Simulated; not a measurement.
# What HF and r²SCAN cost for AlNH4SF2

AlNH4SF2 has 9 atoms, and is taken here as neutral and with spin multiplicity 1. A geometry optimisation at the r²SCAN-D4/def2-SVP level (98 basis functions) took 58 s, on 4 threads of an Arm Neoverse V1.

Neighbour distances at the start: Al–F 1.65 Å, Al–N 1.86 Å, S–H 1.35 to 1.39 Å, N–H 1.02 Å. No bond of normal length joins AlNH2F2 and H2S, which come within 2.26 Å. Geometry optimisation, run with an electronic-structure code. Settings: def2-SVP (98 functions). r²SCAN-D4 took 58 s on 4 threads of an Arm Neoverse V1. Result: energy −897.15078 hartree, dipole 6.21 D.

Neighbour distances at the start: Al–F 1.63 Å, Al–N 1.86 Å, S–H 1.33 to 1.37 Å, N–H 1.00 Å. No bond of normal length joins AlNH2F2 and H2S, which come within 2.27 Å. Geometry optimisation, run with an electronic-structure code. Settings: 6-31G* (91 functions). HF took 56 s on 1 thread of an Arm Neoverse N1. Result: energy −895.26943 hartree, dipole 4.46 D.

The r²SCAN-D4/def2-SVP run was launched with `dft run input.yaml --threads 4 --pin off --max-ram 5120MiB --backend cpu --events-out ev --progress --plain --runs-dir out`.

Each time is the wall time of a single run on a shared host, where other jobs can slow it. The times of the program are those of a development build of December 2026. Unless noted, its times include a search for a lower state from other starts. Results belong to these settings; their convergence is not shown here.
